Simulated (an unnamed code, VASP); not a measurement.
What r²SCAN cost for PbBrF

The system is a crystal of composition PbBrF. A relaxation of cell and atoms at the r²SCAN+rVV10 level (6 atoms, 6×6×6 k mesh) finished in 2.1 min in the unnamed code, on 2 threads of an Arm Neoverse V1.

Starting cell: 6 atoms, space group R-3m, edges of 10.454 Å, angles of 23.4°, 26.32 Å³ per atom. Relaxation of cell and atoms, computed with the unnamed code. Further output: fields on a grid. Settings: plane waves to 500 eV with PAW; a 6×6×6 k mesh; no spin polarisation. r²SCAN+rVV10 took 2.1 min on 2 threads of an Arm Neoverse V1. Result: relaxed volume 25.82 Å³/atom, gap 3.35 eV.

The cell is the same as at the start above. Single point with forces and stress, computed with VASP 6.6.1. Settings: plane waves to 600 eV with PAW (Br, F, Pb_d); a 6×6×6 k mesh; no spin polarisation; PBEsol. Result: gap 3.11 eV, pressure −0.1 GPa.

The r²SCAN+rVV10 run was launched with:
    dft run input.yaml --threads 2 --pin off --max-ram 2211MiB --backend cpu --events-out ev --progress --plain --runs-dir out

Each time is the wall time of a single run on a host shared with other jobs, which makes it rough. The times of the unnamed code are those of a development build of December 2026. Gaps are read on the k mesh, which can miss the band edges. Results belong to these settings; their convergence is not shown here.
